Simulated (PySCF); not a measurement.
# C3H6F2OS2 at 2 levels of theory: results, times and hardware

C3H6F2OS2 (SMILES CSSCOC(F)F) has 14 atoms, and is taken here as neutral and with spin multiplicity 1. An NMR calculation at the PBE0/pcSseg-1 level (180 basis functions) needed 63 s in PySCF, on 1 thread of an Intel Xeon at 2.5 GHz.

Neighbour distances include: S–S 2.03 Å, C–S 1.82 to 1.84 Å, C–F 1.34 to 1.36 Å, C–O 1.35 to 1.41 Å. NMR calculation, computed with PySCF 2.14.0 (with in-house routines). Settings: pcSseg-1 (180 functions); density fitting. PBE0 took 63 s on 1 thread of an Intel Xeon at 2.5 GHz. Result: mean C shielding 106.3 ppm, mean H shielding 27.62 ppm, HOMO–LUMO gap 6.53 eV.

Another geometry was used too. Neighbour distances include: S–S 2.02 Å, C–S 1.82 Å, C–F 1.34 to 1.36 Å, C–O 1.35 to 1.42 Å. TDDFT calculation with polarisability, computed with PySCF 2.14.0 (with in-house routines). Settings: 6-31G (92 functions); density fitting. KT3 (3 singlets and 2 triplets) took 17 s on 1 thread of an Arm Neoverse V1. Result: lowest singlet excitation 4.85 eV, HOMO–LUMO gap 4.48 eV.

Each time is the wall time of a single run on a shared host, where other jobs can slow it. The results hold for the settings shown, and need not be converged.
